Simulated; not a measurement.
# What HF and r²SCAN cost for C4H10OS

C4H10OS (SMILES CC(C)(C)[SH]=O) has 16 atoms, and is taken here as neutral and with spin multiplicity 1. A run at the r²SCAN-D4/def2-SVP level (138 basis functions) needed 0.60 s, on 4 threads of an AMD EPYC 9R45 (Zen 5). Every run below took under ten seconds.

Neighbour distances include: S–O 1.46 Å, C–S 1.88 Å, C–C 1.52 Å, S–H 1.42 Å. Single points, computed with an electronic-structure code. Hardware for each run: 4 threads of an AMD EPYC 9R45 (Zen 5).

| Method | Basis | Energy (hartree) | Wall time | Notes |
| --- | --- | --- | --- | --- |
| r²SCAN-D4 | def2-SVP (138 functions) | −631.34813 | 0.60 s | no search from other starts |
| HF | STO-3G (44 functions) | −622.29012 | 0.10 s |  |

No cost ratio is given, since the runs differ in settings.

The r²SCAN-D4/def2-SVP run was launched with `dft run input.yaml --threads 4 --pin off --max-ram 7830MiB --events-out events.jsonl --progress --plain --runs-dir runs`.

Each time is the wall time of a single run on a shared host, where other jobs can slow it. The times of the program are those of a development build of December 2026. Unless noted, its times include a search for a lower state from other starts. The results hold for the settings shown, and need not be converged.
